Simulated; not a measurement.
# How long does CCSD(T) take for AuF4?

AuF4 has 5 atoms, and is taken here with a charge of −1 and with spin multiplicity 3, which need not be its ground state. A run at the CCSD(T)/def2-SVPD level (127 basis functions) finished in 75 s, on 2 threads of an Arm Neoverse V1, building on an earlier run. Every run below took under five minutes.

Neighbour distances: Au–F 2.02 Å. Single points, computed with an electronic-structure code. Settings: unrestricted; no search from other starts; core potential; started from an earlier run. Hardware for each run: 2 threads of an Arm Neoverse V1.

| Method | Basis | Energy (hartree) | Correlation energy (hartree) | Wall time | Notes |
| --- | --- | --- | --- | --- | --- |
| BLYP-D4 | def2-TZVPD (203 functions) | −535.28479 | – | 6.0 s |  |
| PBE-D4 | def2-TZVPD (203 functions) | −534.98326 | – | 6.0 s |  |
| r²SCAN-D4 | def2-TZVPD (203 functions) | −535.19971 | – | 14 s |  |
| HF | def2-TZVPD (203 functions) | −532.63167 | – | 15 s |  |
| HSE06-D4 | def2-TZVPD (203 functions) | −534.87150 | – | 13 s |  |
| LC-ωPBE | def2-TZVPD (203 functions) | −535.08288 | – | 18 s |  |
| PBE0-D4 | def2-TZVPD (203 functions) | −534.88820 | – | 24 s |  |
| B2PLYP | def2-TZVPD (203 functions) | −534.87648 | – | 20 s | 4 frozen orbitals |
| MP2 | def2-TZVPD (203 functions) | −534.12137 | −1.48969 | 11 s | 4 frozen orbitals |
| RPA@PBE | def2-TZVPD (203 functions) | −534.70341 | −2.21433 | 16 s | 4 frozen orbitals |
| CCSD(T) | def2-SVPD (127 functions) | −533.36951 | −1.22252 | 75 s | 4 frozen orbitals |

No ratio to PBE-D4/def2-TZVPD is drawn for the higher levels, because of different settings or a start from an earlier run.

The CCSD(T)/def2-SVPD run was launched with `dft run in.yaml --threads 2 --pin off --events-out ev --progress --plain --max-ram 4352MiB`.

Times are wall-clock times, each measured once on a host shared with other jobs, which makes it rough. The times of the program are those of a development build of December 2026. Results belong to these settings; their convergence is not shown here.
